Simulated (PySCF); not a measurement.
# What BP86 and LC-ωPBE cost for C6H7BNO

C6H7BNO (SMILES Bc1occ(C#C)[n+]1C) has 16 atoms, and is taken here with a charge of +1 and with spin multiplicity 1. An NMR calculation at the LC-ωPBE/pcSseg-1 level (188 basis functions) needed 57 s in PySCF, on 1 thread of an Arm Neoverse V1. Every run below took under a minute.

Neighbour distances include: C–O 1.32 Å, C–N 1.34 to 1.43 Å, C–C 1.20 to 1.40 Å, B–C 1.55 Å. NMR calculations, run with PySCF 2.14.0 (with in-house routines). Settings: pcSseg-1 (188 functions); density fitting. Hardware for each run: 1 thread of an Arm Neoverse V1.

| Method | Mean C shielding (ppm) | Mean H shielding (ppm) | HOMO–LUMO gap (eV) | Wall time |
| --- | --- | --- | --- | --- |
| BP86 | 68.0 | 25.74 | 2.75 | 45 s |
| LC-ωPBE | 73.7 | 25.70 | 9.06 | 57 s |

With matching settings and hardware, LC-ωPBE took about 1.3 times as long as BP86.

Each time is the wall time of a single run on a host shared with other jobs, which makes it rough. The results hold for the settings shown, and need not be converged.
